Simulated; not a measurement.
# ZnH2O2Cl at 2 levels of theory: results, times and hardware

ZnH2O2Cl has 6 atoms, and is taken here as neutral and with spin multiplicity 2. A geometry optimisation at the B3LYP/def2-SVP level (87 basis functions) finished in 5.1 min, on 2 threads of an Arm Neoverse V1. Every run below took under ten minutes.

Neighbour distances at the start: Zn–O 1.82 Å, O–Cl 1.66 Å, O–H 0.97 Å. No bond of normal length joins ZnHO and HOCl, which come within 3.44 Å. Geometry optimisation, computed with an electronic-structure code. Settings: def2-SVP (87 functions); unrestricted. B3LYP took 5.1 min on 2 threads of an Arm Neoverse V1. Result: energy −2390.78326 hartree, dipole 2.79 D.

Neighbour distances at the start: Zn–O 1.83 Å, O–Cl 1.66 Å, O–H 0.98 Å. No bond of normal length joins ZnHO and HOCl, which come within 3.43 Å. Geometry optimisation, computed with an electronic-structure code. Settings: def2-SVP (87 functions); unrestricted. PBE-D4 took 50 s on 4 threads of an Arm Neoverse V1. Result: energy −2390.11400 hartree, dipole 1.18 D.

The B3LYP run was launched with `dft run input.yaml --threads 2 --pin off --max-ram 3072MiB --backend cpu --events-out ev --progress --plain --runs-dir out`.

Each time is the wall time of a single run on a shared host, where other jobs can slow it. The program was a development build of December 2026, and later builds may differ in speed. Unless noted, its times include a search for a lower state from other starts. The results hold for the settings shown, and need not be converged.
